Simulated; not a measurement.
# How long does HSE06 take for Si16C16HF?

The system is a slab of composition Si16C16HF. A run at the HSE06-D3(BJ) level (34 atoms, 3×2×1 k mesh) needed 2.3 min, on 8 threads of an Intel Xeon Platinum 8488C (Sapphire Rapids). Every run below took under five minutes.

Cell: 34 atoms, edges of 6.166, 8.720 and 20.124 Å, angles of 90°. Single points, computed with an electronic-structure code. Settings: a 3×2×1 k mesh; no spin polarisation. Each one ran with 8 threads of an Intel Xeon Platinum 8488C (Sapphire Rapids).
- PBE-D3(BJ) (plane waves to 420 eV with PAW; also forces): 6.2 s; gap 0.32 eV, largest force 3.397 eV/Å
- RPBE (plane waves to 420 eV with PAW; also forces): 6.3 s; gap 0.32 eV, largest force 3.268 eV/Å
- r²SCAN+rVV10 (plane waves to 500 eV with PAW; also forces): 91 s; gap 0.44 eV, largest force 3.792 eV/Å
- HSE06-D3(BJ) (plane waves to 420 eV with PAW): 2.3 min; gap 0.92 eV

No ratio to PBE-D3(BJ) is drawn for r²SCAN+rVV10 or HSE06-D3(BJ), since the runs differ in settings. The gap is 0.60 eV wider with HSE06-D3(BJ) than with PBE-D3(BJ). The forces show that the atoms are well away from equilibrium.

The HSE06-D3(BJ) run was launched with `dft run input.yaml --threads 8 --pin off --max-ram 15360MiB --backend cpu --events-out ev --progress --plain --runs-dir out`.

Each time is the wall time of a single run on a shared host, where other jobs can slow it. The times of the program are those of a development build of December 2026. Gaps lie between the cell's highest filled and lowest empty level on the k mesh. The results hold for the settings shown, and need not be converged.
